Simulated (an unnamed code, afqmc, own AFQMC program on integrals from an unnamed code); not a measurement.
How long does CCSD(T) take for Ge2Si3H10?

Ge2Si3H10 has 15 atoms, and is taken here as neutral and with spin multiplicity 1. A run at the CCSD(T)/def2-TZVPP level (362 basis functions) finished in 12 s in the unnamed code, on one NVIDIA H100 GPU and 1 thread of an AMD EPYC 7R13 (Zen 3).

Neighbour distances: Ge–Si 2.40 Å, Si–Si 2.35 Å, Ge–H 1.54 Å, Si–H 1.50 Å. Single points, run with the unnamed code. Each run used one NVIDIA H100 GPU and 1 thread of an AMD EPYC 7R13 (Zen 3).

Method   Basis                       Energy (hartree)  Correlation energy (hartree)  Wall time  Notes
PBE      def2-TZVP (267 functions)   −5027.45020       –                             7.5 s      unrestricted
r²SCAN   def2-TZVP (267 functions)   −5028.44947       –                             6.5 s      unrestricted
HF       def2-SVP (168 functions)    −5022.56599       –                             8.0 s      unrestricted
B3LYP    def2-TZVP (267 functions)   −5028.70528       –                             8.0 s      unrestricted
PBE0     def2-TZVP (267 functions)   −5027.65627       –                             8.5 s      unrestricted
ωB97M-V  def2-TZVP (267 functions)   −5028.21650       –                             17 s       unrestricted
B2PLYP   def2-TZVP (267 functions)   −5027.32704       –                             10 s       43 frozen orbitals; unrestricted
MP2      def2-QZVPP (688 functions)  −5024.15998       −0.65049                      15 s       43 frozen orbitals
CCSD(T)  def2-TZVPP (362 functions)  −5024.13025       −0.73020                      12 s       43 frozen orbitals

No ratio to PBE/def2-TZVP is drawn for the higher levels, because of different settings or searches for a lower state.

The geometry is the same as above. Single point, computed with afqmc (an in-house AFQMC program). Settings: def2-SVP (168 functions); 30 correlated electrons; integrals made beforehand. AFQMC/HF (phaseless, with the HF trial state; statistical error 1.55 millihartree) result: energy −5023.17626 hartree.

The CCSD(T)/def2-TZVPP run was launched with:
    dft run in.yaml --threads 1 --pin off --events-out ev --progress --plain --max-ram 24576MiB --backend cuda --devices 0, --max-vram 18GiB

Times are wall-clock times, each measured once on a host shared with other jobs, which makes it rough. Other jobs may have used the GPU too. The unnamed code was a development build of December 2026, and later builds may differ in speed. Unless noted, its times include a search for a lower state from other starts. Results belong to these settings; their convergence is not shown here.
